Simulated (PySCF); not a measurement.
# Timings for C3H6ClGa: PBE, PBE0 and more

C3H6ClGa has 11 atoms, and is taken here as neutral and with spin multiplicity 1. A run at the PBE0/def2-SVP level (122 basis functions) took 3.1 min in PySCF, on 1 thread of an Intel Xeon at 2.5 GHz (Skylake/Cascade Lake). Every run below took under five minutes.

Neighbour distances include: Ga–Cl 2.42 Å, Ga–C 2.03 Å, C–Cl 1.77 Å, C–C 1.48 to 1.51 Å. Single points with forces, run with PySCF 2.14.0. Each one ran with 1 thread of an Intel Xeon at 2.5 GHz (Skylake/Cascade Lake).
- PBE (6-31G*, 104 functions): 2.9 min; energy −2501.97070 hartree, HOMO–LUMO gap 5.11 eV, dipole 2.57 D
- HF (def2-SVP, 122 functions): 80 s; energy −2499.29562 hartree, HOMO–LUMO gap 13.33 eV, dipole 2.67 D
- B3LYP (6-31G*, 104 functions): 3.1 min; energy −2502.67571 hartree, HOMO–LUMO gap 6.84 eV, dipole 2.55 D
- PBE0 (def2-SVP, 122 functions): 3.1 min; energy −2501.90052 hartree, HOMO–LUMO gap 7.51 eV, dipole 2.52 D

No ratio to PBE/6-31G* is drawn for B3LYP/6-31G* or PBE0/def2-SVP, because of different settings or possibly different loads on the hosts. A busy host probably lengthened the run of PBE0/def2-SVP.

The PBE0/def2-SVP run was launched with `OMP_NUM_THREADS=1 python calc.py`.

Times are wall-clock times, each measured once on a host shared with other jobs, which makes it rough. The results hold for the settings shown, and need not be converged.
